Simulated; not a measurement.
# AlSiH3: results and run times by method

AlSiH3 has 5 atoms, and is taken here as neutral and with spin multiplicity 5, which need not be its ground state. A run at the CCSDT(Q)/cc-pVDZ level (51 basis functions) took 22 s, on 1 thread of an Arm Neoverse V2.

Neighbour distances: Al–Si 2.38 Å, Si–H 1.49 Å, Al–H 1.60 Å. Single points, computed with an electronic-structure code. Each one ran with 1 thread of an Arm Neoverse V2.

| Method | Basis | Energy (hartree) | Correlation energy (hartree) | Dipole (D) | Wall time | Notes |
| --- | --- | --- | --- | --- | --- | --- |
| PBE | cc-pVDZ (51 functions) | −533.16807 | – | – | 3.0 s | unrestricted |
| B97M-V | cc-pVDZ (51 functions) | −533.31900 | – | – | 14 s | unrestricted |
| r²SCAN | cc-pVDZ (51 functions) | −533.40796 | – | 1.51 | 6.5 s | unrestricted; also forces |
| HF | cc-pVDZ (51 functions) | −532.36038 | – | – | 0.81 s | unrestricted |
| B3LYP | cc-pVDZ (51 functions) | −533.49214 | – | – | 1.8 s | unrestricted |
| CAM-B3LYP | cc-pVDZ (51 functions) | −533.44455 | – | – | 2.2 s | unrestricted |
| PBE0 | cc-pVDZ (51 functions) | −533.21989 | – | 1.62 | 2.3 s | unrestricted; also forces |
| B2PLYP | cc-pVDZ (51 functions) | −533.19246 | – | – | 2.4 s | 10 frozen orbitals; unrestricted |
| MP2 | 6-31G (32 functions) | −533.28364 | −0.06467 | – | 0.33 s | 10 frozen orbitals; restricted open-shell; scalar-relativistic |
| RPA@PBE | cc-pVDZ (51 functions) | −532.64030 | −0.30352 | – | 5.0 s | 10 frozen orbitals; unrestricted |
| CCSD(T) | cc-pVDZ (51 functions) | −532.52963 | −0.16925 | – | 5.5 s | 10 frozen orbitals; unrestricted; also forces |
| CCSDT(Q) | cc-pVDZ (51 functions) | −532.53141 | −0.17103 | – | 22 s | 10 frozen orbitals; unrestricted |

No ratio to PBE/cc-pVDZ is drawn for the higher levels, because of different settings or searches for a lower state. CCSDT(Q)/cc-pVDZ lies 1.78 millihartree below CCSD(T)/cc-pVDZ.

The CCSDT(Q)/cc-pVDZ run was launched with `dft run in.yaml --threads 1 --pin off --events-out ev --progress --plain --max-ram 2393MiB`.

Each time is the wall time of a single run on a host shared with other jobs, which makes it rough. The times of the program are those of a development build of December 2026. Unless noted, its times include a search for a lower state from other starts. Results belong to these settings; their convergence is not shown here.
